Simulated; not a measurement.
How long does CAM-B3LYP take for CH5Cl2Ga?

CH5Cl2Ga has 9 atoms, and is taken here as neutral and with spin multiplicity 1. A geometry optimisation at the CAM-B3LYP/def2-SVP level (107 basis functions) needed 65 s, on 4 threads of an Arm Neoverse V2. Every run below took under five minutes.

Neighbour distances at the start include: Ga–Cl 2.16 Å, Ga–C 1.95 Å, Ga–H 1.57 Å, Cl–H 1.34 Å. No bond of normal length joins CH4ClGa and HCl, which come within 1.86 Å. Geometry optimisation, computed with an electronic-structure code. Settings: def2-SVP (107 functions). CAM-B3LYP took 65 s on 4 threads of an Arm Neoverse V2. Result: energy −2885.98022 hartree, dipole 1.61 D.

Neighbour distances at the start include: Ga–Cl 2.17 Å, Ga–C 1.97 Å, Ga–H 1.57 Å, Cl–H 1.33 Å. No bond of normal length joins CH4ClGa and HCl, which come within 1.87 Å. Geometry optimisation, run with an electronic-structure code. Settings: def2-SVP (107 functions). HF took 45 s on 2 threads of an Intel Xeon 6975P-C (Granite Rapids). Result: energy −2882.52998 hartree, dipole 1.58 D.

The CAM-B3LYP run was launched with:
    dft run input.yaml --threads 4 --pin off --max-ram 5120MiB --backend cpu --events-out ev --progress --plain --runs-dir out

Each time is the wall time of a single run on a shared host, where other jobs can slow it. The program was a development build of December 2026, and later builds may differ in speed. Unless noted, its times include a search for a lower state from other starts. The results hold for the settings shown, and need not be converged.
